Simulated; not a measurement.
# The cost of calculations on Si2Te3

Si2Te3 has 5 atoms, and is taken here as neutral and with spin multiplicity 1. A run at the CCSD(T)/def2-SVP level (114 basis functions) took 15 s, on 4 threads of an Arm Neoverse V2, building on an earlier run.

Neighbour distances: Si–Te 2.32 to 2.58 Å. Single points, run with an electronic-structure code. Settings: no search from other starts; core potential; started from an earlier run. Each run used 4 threads of an Arm Neoverse V2.

| Method | Basis | Energy (hartree) | Correlation energy (hartree) | HOMO–LUMO gap (eV) | Wall time | Notes |
| --- | --- | --- | --- | --- | --- | --- |
| PBE-D4 | def2-TZVP (224 functions) | −1382.90183 | – | 1.47 | 2.6 s |  |
| revPBE-D4 | def2-TZVP (224 functions) | −1383.23630 | – | 1.47 | 2.6 s |  |
| r²SCAN-D4 | def2-TZVP (224 functions) | −1383.45275 | – | 1.65 | 6.0 s |  |
| PBE0-D4 | def2-TZVP (224 functions) | −1382.99235 | – | 2.93 | 6.5 s |  |
| MP2 | def2-TZVP (224 functions) | −1380.56071 | −1.58488 | – | 6.5 s | 22 frozen orbitals |
| RPA@PBE | def2-TZVP (224 functions) | −1380.97344 | −2.07318 | – | 9.0 s | 22 frozen orbitals |
| CCSD(T) | def2-SVP (114 functions) | −1379.31218 | −0.57175 | – | 15 s | 22 frozen orbitals |

No ratio to PBE-D4/def2-TZVP is drawn for the higher levels, because of different settings or a start from an earlier run.

The CCSD(T)/def2-SVP run was launched with `dft run in.yaml --threads 4 --pin off --events-out ev --progress --plain --max-ram 4787MiB`.

Each time is the wall time of a single run on a shared host, where other jobs can slow it. The program was a development build of December 2026, and later builds may differ in speed. Results belong to these settings; their convergence is not shown here.
